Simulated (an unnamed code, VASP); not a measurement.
# The cost of calculations on CdSi2

The system is a crystal of composition CdSi2. A relaxation of cell and atoms at the r²SCAN level (3 atoms, 8×8×4 k mesh) took 94 s in the unnamed code, on 1 thread of an Arm Neoverse V1.

Starting cell: 3 atoms, space group P4/mmm, edges of 2.742, 2.742 and 5.218 Å, angles of 90°, 13.08 Å³ per atom. Relaxation of cell and atoms, run with the unnamed code. Settings: plane waves to 500 eV with PAW; an 8×8×4 k mesh; no spin polarisation. r²SCAN took 94 s on 1 thread of an Arm Neoverse V1. Result: relaxed volume 18.44 Å³/atom, no gap.

Starting cell: 3 atoms, space group P4/mmm, edges of 2.679, 2.679 and 8.041 Å, angles of 90°, 19.24 Å³ per atom. Relaxation of cell and atoms, computed with VASP 6.6.1. Settings: plane waves to 500 eV with PAW (Cd, Si); an 18×18×6 k mesh; no spin polarisation; PBE with 1 MPI rank on an Intel Xeon. Result: relaxed volume 19.49 Å³/atom, no gap.

The r²SCAN run was launched with `dft run input.yaml --threads 1 --pin off --max-ram 2560MiB --backend cpu --events-out ev --progress --plain --runs-dir out`.

Each time is the wall time of a single run on a shared host, where other jobs can slow it. The unnamed code was a development build of December 2026, and later builds may differ in speed. The results hold for the settings shown, and need not be converged.
